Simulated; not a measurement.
C2H7NOZn: results and run times by method

C2H7NOZn has 12 atoms, and is taken here as neutral and with spin multiplicity 1. A run at the r²SCAN-D4/def2-SVP level (122 basis functions) finished in 3.0 s, on 2 threads of an Arm Neoverse V1.

Neighbour distances include: Zn–C 2.17 Å, C–N 1.38 Å, C–C 1.51 Å, O–H 0.96 to 0.97 Å. No bond of normal length joins C2H5NZn and H2O, which come within 1.92 Å. Single points, computed with an electronic-structure code. Each one ran with 2 threads of an Arm Neoverse V1.

Method     Basis                     Energy (hartree)  HOMO–LUMO gap (eV)  Wall time  Notes
r²SCAN-D4  def2-SVP (122 functions)  −1989.14740       1.53                3.0 s      no search from other starts
HF         STO-3G (45 functions)     −1963.54742       –                   1.4 s

No cost ratio is given, since the runs differ in settings.

The r²SCAN-D4/def2-SVP run was launched with:
    dft run input.yaml --threads 2 --pin off --max-ram 5220MiB --events-out events.jsonl --progress --plain --runs-dir runs

Each time is the wall time of a single run on a host shared with other jobs, which makes it rough. The program was a development build of December 2026, and later builds may differ in speed. Unless noted, its times include a search for a lower state from other starts. The results hold for the settings shown, and need not be converged.
